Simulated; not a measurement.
C3H10Si: results and run times by method

C3H10Si has 14 atoms, and is taken here as neutral and with spin multiplicity 1. A run at the CCSD(T)/def2-TZVPP level (275 basis functions) finished in 2.6 min, on 4 threads of an Arm Neoverse V1.

Neighbour distances: Si–C 1.70 to 1.86 Å, Si–H 1.48 Å, C–H 1.08 to 1.09 Å. No bond of normal length joins C2H6Si and CH4, which come within 2.81 Å. The geometry need not be a minimum. Single points, run with an electronic-structure code. Each run used 4 threads of an Arm Neoverse V1.

Method     Basis                       Energy (hartree)  Correlation energy (hartree)  HOMO–LUMO gap (eV)  Wall time  Notes
BLYP-D4    def2-TZVPP (275 functions)  −409.77821        –                             –                   2.0 s
PBE-D4     def2-TZVPP (275 functions)  −409.51466        –                             –                   2.0 s
B97M-V     def2-TZVPP (275 functions)  −409.76988        –                             –                   8.5 s
r²SCAN-D4  def2-TZVPP (275 functions)  −409.73350        –                             –                   3.8 s
HF         STO-3G (34 functions)       −403.54271        –                             –                   0.10 s
B3LYP-D4   def2-TZVPP (275 functions)  −409.88965        –                             –                   2.4 s
PBE0-D4    def2-TZVPP (275 functions)  −409.56565        –                             5.59                3.1 s
ωB97M-V    def2-TZVPP (275 functions)  −409.72794        –                             –                   8.0 s
B2PLYP     def2-TZVPP (275 functions)  −409.59585        –                             –                   6.0 s      8 frozen orbitals
MP2        def2-QZVPP (541 functions)  −409.09196        −0.71345                      –                   27 s       8 frozen orbitals
RPA@PBE    def2-TZVPP (275 functions)  −409.50944        −1.18890                      –                   6.5 s      8 frozen orbitals
CCSD(T)    def2-TZVPP (275 functions)  −409.12175        −0.75835                      –                   2.6 min    8 frozen orbitals

At the same numerical settings on the same kind of machine, B2PLYP/def2-TZVPP took about 2.9 times as long as PBE-D4/def2-TZVPP, RPA@PBE/def2-TZVPP about 3.2 times and CCSD(T)/def2-TZVPP about 77 times. No ratio to PBE-D4/def2-TZVPP is drawn for MP2/def2-QZVPP, since the runs differ in settings.

The CCSD(T)/def2-TZVPP run was launched with:
    dft run in.yaml --threads 4 --pin off --events-out ev --progress --plain --max-ram 9574MiB

Times are wall-clock times, each measured once on a host shared with other jobs, which makes it rough. The program was a development build of December 2026, and later builds may differ in speed. Unless noted, its times include a search for a lower state from other starts. Results belong to these settings; their convergence is not shown here.
